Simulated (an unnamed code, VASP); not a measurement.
# PtC: results and run times by method

The system is a crystal of composition PtC. A relaxation of cell and atoms at the r²SCAN level (4 atoms, 18×18×8 k mesh) needed 66 s in the unnamed code, on 1 thread of an Arm Neoverse V2.

Starting cell: 4 atoms, space group P6_3/mmc, edges of 3.141, 3.141 and 5.204 Å, angles of 90°, 90° and 120°, 11.12 Å³ per atom. Relaxation of cell and atoms, computed with the unnamed code. Settings: plane waves to 500 eV with PAW; an 18×18×8 k mesh; no spin polarisation. r²SCAN took 66 s on 1 thread of an Arm Neoverse V2. Result: relaxed volume 11.12 Å³/atom, no gap.

Another cell: 4 atoms, space group P6_3/mmc, edges of 2.365, 2.365 and 5.179 Å, angles of 90°, 90° and 120°, 6.27 Å³ per atom. Single point with forces and stress, computed with VASP 6.6.1. Settings: plane waves to 600 eV with PAW (C, Pt); a 14×14×8 k mesh; no spin polarisation; PBEsol. Result: no gap, pressure 570.4 GPa.

The r²SCAN run was launched with `dft run input.yaml --threads 1 --pin off --max-ram 2560MiB --backend cpu --events-out ev --progress --plain --runs-dir out`.

Each time is the wall time of a single run on a shared host, where other jobs can slow it. The times of the unnamed code are those of a development build of December 2026. The results hold for the settings shown, and need not be converged.
